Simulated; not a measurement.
# Timings for PtAg6: PBE, RPA@PBE and more

PtAg6 has 7 atoms, and is taken here with a charge of −1 and with spin multiplicity 2. A run at the RPA@PBE/def2-TZVPD level (283 basis functions) needed 66 s, on 4 threads of an Arm Neoverse V1, building on an earlier run. Every run below took under five minutes.

Neighbour distances: Pt–Ag 2.68 to 2.69 Å, Ag–Ag 2.74 to 3.12 Å. Single points, run with an electronic-structure code. Settings: def2-TZVPD (283 functions); unrestricted; no search from other starts; core potential; started from an earlier run. Each one ran with 4 threads of an Arm Neoverse V1.
- PBE-D4 (also forces): 21 s; energy −1001.73132 hartree
- r²SCAN-D4: 42 s; energy −1001.93072 hartree
- PBE0-D4: 37 s; energy −1001.51938 hartree
- MP2 (no frozen orbitals): 62 s; energy −998.70110 hartree, correlation energy −3.47322 hartree
- RPA@PBE (no frozen orbitals): 66 s; energy −999.51096 hartree, correlation energy −4.47654 hartree

No ratio to PBE-D4 is drawn for the higher levels, since the runs differ in settings. ⟨S²⟩ of the unrestricted determinant reaches 1.23, against 0.75 for a pure spin state.

The RPA@PBE run was launched with `dft run in.yaml --threads 4 --pin off --events-out ev --progress --plain --max-ram 4787MiB`.

Each time is the wall time of a single run on a host shared with other jobs, which makes it rough. The program was a development build of December 2026, and later builds may differ in speed. Results belong to these settings; their convergence is not shown here.
